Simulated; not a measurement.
# How long does CCSD(T) take for AlSiHSeO?

AlSiHSeO (SMILES [O]1[AlH-]2[Se+]=[Si]12) has 5 atoms, and is taken here as neutral and with spin multiplicity 1. A run at the CCSD(T)/def2-TZVP level (159 basis functions) needed 45 s, on 2 threads of an AMD EPYC 7R43 (Zen 3). Every run below took under a minute.

Neighbour distances include: Si–Se 2.43 Å, Al–Se 2.31 Å, Al–Si 2.68 Å, Si–O 1.68 Å. Single points, run with an electronic-structure code. Hardware for each run: 2 threads of an AMD EPYC 7R43 (Zen 3).
- PBE0 (def2-TZVPD, 192 functions; also forces): 8.7 s; energy −3008.88436 hartree, HOMO–LUMO gap 4.63 eV, dipole 1.15 D
- CCSD(T) (def2-TZVP, 159 functions; 20 frozen orbitals): 45 s; energy −3007.03524 hartree, correlation energy −0.70900 hartree

No cost ratio is given, since the runs differ in settings.

Another geometry was used too. Neighbour distances include: Si–Se 2.57 Å, Al–Se 2.28 Å, Al–Si 2.66 Å, Si–O 1.60 Å. Single point, run with an electronic-structure code. Settings: def2-SVP (87 functions); no search from other starts. r²SCAN-D4 took 1.8 s on 2 threads of an AMD EPYC 7R43 (Zen 3). Result: energy −3008.80560 hartree, HOMO–LUMO gap 3.13 eV.

The CCSD(T)/def2-TZVP run was launched with `dft run input.yaml --threads 2 --pin off --max-ram 4350MiB --events-out events.jsonl --progress --plain --runs-dir runs`.

Each time is the wall time of a single run on a shared host, where other jobs can slow it. The program was a development build of December 2026, and later builds may differ in speed. Unless noted, its times include a search for a lower state from other starts. The results hold for the settings shown, and need not be converged.
